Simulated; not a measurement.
# Timings for NiF2: PBE, PBE-QIDH and more

NiF2 has 3 atoms, and is taken here with a charge of +1 and with spin multiplicity 4, which need not be its ground state. A run at the PBE-QIDH/def2-TZVP level (107 basis functions) took 81 s, on 2 threads of an Intel Xeon Platinum 8488C (Sapphire Rapids), building on an earlier run. Every run below took under five minutes.

Neighbour distances: Ni–F 1.71 Å. Single points, computed with an electronic-structure code. Settings: def2-TZVP (107 functions); unrestricted. Each one ran with 2 threads of an Intel Xeon Platinum 8488C (Sapphire Rapids).

| Method | Energy (hartree) | Wall time | Notes |
| --- | --- | --- | --- |
| LDA | −1703.80447 | 1.8 s | no search from other starts; started from an earlier run |
| PBE-D4 | −1707.31726 | 2.5 s | no search from other starts; started from an earlier run |
| r²SCAN-D4 | −1707.63295 | 79 s | no search from other starts; started from an earlier run |
| BHLYP-D4 | −1707.55167 | 23 s | no search from other starts; started from an earlier run |
| PBE0-D4 | −1707.27339 | 33 s |  |
| ωB97M-V | −1707.55891 | 30 s | no search from other starts; started from an earlier run |
| PBE-QIDH | −1707.03140 | 81 s | 7 frozen orbitals; no search from other starts; started from an earlier run |

No ratio to PBE-D4 is drawn for the higher levels, because of different settings or a start from an earlier run.

The PBE-QIDH run was launched with `dft run in.yaml --threads 2 --pin off --events-out ev --progress --plain --max-ram 4352MiB`.

Each time is the wall time of a single run on a shared host, where other jobs can slow it. The times of the program are those of a development build of December 2026. Unless noted, its times include a search for a lower state from other starts. The results hold for the settings shown, and need not be converged.
